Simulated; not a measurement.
# C3H5Al: results and run times by method

C3H5Al (SMILES C#C[CH2][AlH2]) has 9 atoms, and is taken here as neutral and with spin multiplicity 1. A run at the CCSD(T)/def2-TZVPP level (205 basis functions) finished in 55 s, on 2 threads of an Arm Neoverse V1. Every run below took under a minute.

Neighbour distances: Al–C 1.97 Å, C–C 1.20 to 1.44 Å, Al–H 1.58 to 1.59 Å, C–H 1.06 to 1.10 Å. Single points, computed with an electronic-structure code. Settings: def2-TZVPP (205 functions). Each one ran with 2 threads of an Arm Neoverse V1.
- PBE-D4: 2.2 s; energy −359.42008 hartree
- r²SCAN-D4: 4.6 s; energy −359.61440 hartree
- B3LYP-D4: 2.9 s; energy −359.75939 hartree
- PBE0-D4: 2.8 s; energy −359.45616 hartree, HOMO–LUMO gap 5.43 eV
- ωB97M-V: 9.5 s; energy −359.64246 hartree
- CCSD(T) (8 frozen orbitals): 55 s; energy −359.01822 hartree, correlation energy −0.61440 hartree

At the same numerical settings on the same kind of machine, r²SCAN-D4 took about 2.1 times as long as PBE-D4, ωB97M-V about 4.3 times and CCSD(T) about 25 times.

The CCSD(T) run was launched with `dft run in.yaml --threads 2 --pin off --events-out ev --progress --plain --max-ram 4352MiB`.

Times are wall-clock times, each measured once on a host shared with other jobs, which makes it rough. The times of the program are those of a development build of December 2026. Unless noted, its times include a search for a lower state from other starts. The results hold for the settings shown, and need not be converged.
